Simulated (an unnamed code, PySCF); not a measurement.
# What PBE and CCSD(T) cost for C2H8N

C2H8N (SMILES C[NH2+]C) has 11 atoms, and is taken here with a charge of +1 and with spin multiplicity 1. A run at the CCSD(T)/def2-SVP level (82 basis functions) finished in 15 s in the unnamed code, on 1 thread of an Arm Neoverse V2.

Neighbour distances: C–N 1.49 Å, N–H 1.02 Å, C–H 1.09 Å. Single points, computed with the unnamed code. Settings: def2-SVP (82 functions). Each one ran with 1 thread of an Arm Neoverse V2.

| Method | Energy (hartree) | Correlation energy (hartree) | HOMO–LUMO gap (eV) | Wall time | Notes |
| --- | --- | --- | --- | --- | --- |
| PBE | −135.23864 | – | 9.69 | 5.1 s |  |
| SVWN5 | −134.19250 | – | 9.56 | 3.6 s |  |
| r²SCAN | −135.34039 | – | 10.82 | 8.4 s |  |
| HF | −134.52170 | – | 19.21 | 2.0 s |  |
| B3LYP | −135.43333 | – | 11.58 | 5.4 s |  |
| HSE06 | −135.25838 | – | 11.44 | 5.7 s |  |
| PBE0 | −135.26654 | – | 12.23 | 5.4 s |  |
| PBE-QIDH | −135.21467 | – | – | 7.5 s | 3 frozen orbitals |
| MP2 | −134.98539 | −0.46369 | – | 2.3 s | 3 frozen orbitals |
| RPA@PBE | −135.28664 | −0.78501 | – | 9.6 s | 3 frozen orbitals |
| CCSD(T) | −135.04459 | −0.52289 | – | 15 s | 3 frozen orbitals |

With matching settings and hardware, PBE-QIDH took about 1.5 times as long as PBE, MP2 about 0.45 times and RPA@PBE about 1.9 times. A ratio under one can come from fewer iterations or a quieter host. No ratio to PBE is drawn for CCSD(T), since the runs differ in settings. MP2 gives 89 % of the correlation energy of CCSD(T).

Another geometry was used too. Neighbour distances: C–N 1.49 Å, N–H 1.03 Å, C–H 1.10 Å. Single points, run with PySCF 2.14.0 (with in-house routines). Settings: def2-TZVP (141 functions); density fitting. Hardware for each run: 1 thread of an Arm Neoverse V1.

| Method | Energy (hartree) | HOMO–LUMO gap (eV) |
| --- | --- | --- |
| OPBE | −135.52760 | 9.48 |
| M06-L | −135.55505 | 10.31 |
| HF | −134.66775 | 18.35 |
| HSE06 | −135.42507 | 10.97 |

The CCSD(T)/def2-SVP run was launched with `dft run in.yaml --threads 1 --pin off --max-ram 2610MiB --events-out events.jsonl --progress --plain --runs-dir runs`.

Times are wall-clock times, each measured once on a shared host, where other jobs can slow it. The unnamed code was a development build of December 2026, and later builds may differ in speed. Unless noted, its times include a search for a lower state from other starts. Results belong to these settings; their convergence is not shown here.
